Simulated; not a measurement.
# ScB2P3 at 2 levels of theory: results, times and hardware

The system is a crystal of composition ScB2P3. A run at the r²SCAN level (6 atoms, 12×12×4 k mesh) finished in 14 s, on 1 thread of an Intel Xeon 6975P-C (Granite Rapids). Every run below took under five minutes.

Cell: 6 atoms, space group P3m1, edges of 3.256, 3.256 and 8.968 Å, angles of 90°, 90° and 120°, 13.73 Å³ per atom. Single points with forces and stress, computed with an electronic-structure code. Settings: a 12×12×4 k mesh; no spin polarisation. Hardware for each run: 1 thread of an Intel Xeon 6975P-C (Granite Rapids).

| Method | Basis | Gap (eV) | Pressure (GPa) | Largest force (eV/Å) | Wall time | Notes |
| --- | --- | --- | --- | --- | --- | --- |
| PBE | PAW, 420 eV | none | 0.0 | 0.007 | 69 s | also bands on a path, DOS, Bader charges, populations and fields on a grid |
| r²SCAN | PAW, 500 eV | none | −0.5 | 0.168 | 14 s |  |

No cost ratio is given, since the runs differ in settings.

The r²SCAN run was launched with `dft run input.yaml --threads 1 --pin off --max-ram 2560MiB --backend cpu --events-out ev --progress --plain --runs-dir out`.

Times are wall-clock times, each measured once on a shared host, where other jobs can slow it. The program was a development build of December 2026, and later builds may differ in speed. Results belong to these settings; their convergence is not shown here.
